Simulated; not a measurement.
# The cost of calculations on B9

B9 has 9 atoms, and is taken here with a charge of −1 and with spin multiplicity 1. A run at the CCSD(T)/def2-SVPD level (180 basis functions) needed 12 s, on 4 threads of an AMD EPYC 9R45 (Zen 5), building on an earlier run. Every run below took under a minute.

Neighbour distances: B–B 1.54 to 2.01 Å. Single points, run with an electronic-structure code. Settings: no search from other starts; started from an earlier run. Hardware for each run: 4 threads of an AMD EPYC 9R45 (Zen 5).

| Method | Basis | Energy (hartree) | Correlation energy (hartree) | HOMO–LUMO gap (eV) | Wall time | Notes |
| --- | --- | --- | --- | --- | --- | --- |
| PBE-D4 | def2-TZVPD (333 functions) | −223.21447 | – | 2.52 | 2.2 s | also forces |
| r²SCAN-D4 | def2-TZVPD (333 functions) | −223.40620 | – | 2.86 | 2.5 s |  |
| HF | def2-TZVPD (333 functions) | −221.90280 | – | 7.30 | 1.8 s |  |
| CAM-B3LYP-D4 | def2-TZVPD (333 functions) | −223.33087 | – | 5.87 | 3.5 s |  |
| PBE0-D4 | def2-TZVPD (333 functions) | −223.24333 | – | 4.05 | 3.4 s |  |
| PBE-QIDH | def2-TZVPD (333 functions) | −223.18348 | – | – | 5.5 s | 9 frozen orbitals |
| MP2 | def2-TZVPD (333 functions) | −222.85582 | −0.95302 | – | 4.0 s | 9 frozen orbitals |
| CCSD(T) | def2-SVPD (180 functions) | −222.56318 | −0.88553 | – | 12 s | 9 frozen orbitals |

No ratio to PBE-D4/def2-TZVPD is drawn for the higher levels, since the runs differ in settings.

The CCSD(T)/def2-SVPD run was launched with `dft run in.yaml --threads 4 --pin off --events-out ev --progress --plain --max-ram 4787MiB`.

Each time is the wall time of a single run on a shared host, where other jobs can slow it. The times of the program are those of a development build of December 2026. Results belong to these settings; their convergence is not shown here.
